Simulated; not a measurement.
# How long does r²SCAN take for Ta4O?

The system is a crystal of composition Ta4O. A run at the r²SCAN level (5 atoms, 8×8×14 k mesh) finished in 3.0 min, on 1 thread of an AMD EPYC 9R45 (Zen 5).

Cell: 5 atoms, space group C2/m, edges of 5.532, 5.532 and 2.914 Å, angles of 96.6°, 96.6° and 115.4°, 15.73 Å³ per atom. Single points with forces, stress, bands on a path, DOS, Bader charges and populations, run with an electronic-structure code. Settings: an 8×8×14 k mesh; no spin polarisation. Each one ran with 1 thread of an AMD EPYC 9R45 (Zen 5).
- PBE (plane waves to 420 eV with PAW): 2.2 min; no gap, pressure 0.0 GPa, largest force 0.005 eV/Å
- r²SCAN (plane waves to 500 eV with PAW; also fields on a grid): 3.0 min; no gap, pressure −3.6 GPa, largest force 0.033 eV/Å

No cost ratio is given, since the runs differ in settings.

The r²SCAN run was launched with `dft run input.yaml --threads 1 --pin off --max-ram 2560MiB --backend cpu --events-out ev --progress --plain --runs-dir out`.

Times are wall-clock times, each measured once on a host shared with other jobs, which makes it rough. The program was a development build of December 2026, and later builds may differ in speed. The results hold for the settings shown, and need not be converged.
